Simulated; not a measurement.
# SiHSO: results and run times by method

SiHSO has 4 atoms, and is taken here with a charge of −1 and with spin multiplicity 1. A geometry optimisation at the r²SCAN-D4/STO-3G level (24 basis functions) needed 67 s, on 1 thread of an Intel Xeon at 2.5 GHz (Skylake/Cascade Lake). Every run below took under five minutes.

Neighbour distances at the start: Si–S 2.23 Å, S–O 1.74 Å, Si–O 1.69 Å, S–H 1.38 Å. Geometry optimisation, computed with an electronic-structure code. Settings: STO-3G (24 functions). r²SCAN-D4 took 67 s on 1 thread of an Intel Xeon at 2.5 GHz (Skylake/Cascade Lake). Result: energy −754.47930 hartree.

A busy host probably lengthened the run of r²SCAN-D4.

Neighbour distances at the start: Si–S 2.20 Å, S–O 1.73 Å, Si–O 1.74 Å, S–H 1.36 Å. Geometry optimisation, run with an electronic-structure code. Settings: def2-SVPD (82 functions). PBE-D4 took 12 s on 2 threads of an Arm Neoverse V2. Result: energy −762.95668 hartree.

The r²SCAN-D4/STO-3G run was launched with `dft run input.yaml --threads 1 --pin off --max-ram 2048MiB --backend cpu --events-out ev --progress --plain --runs-dir out`.

Each time is the wall time of a single run on a shared host, where other jobs can slow it. The times of the program are those of a development build of December 2026. Unless noted, its times include a search for a lower state from other starts. The results hold for the settings shown, and need not be converged.
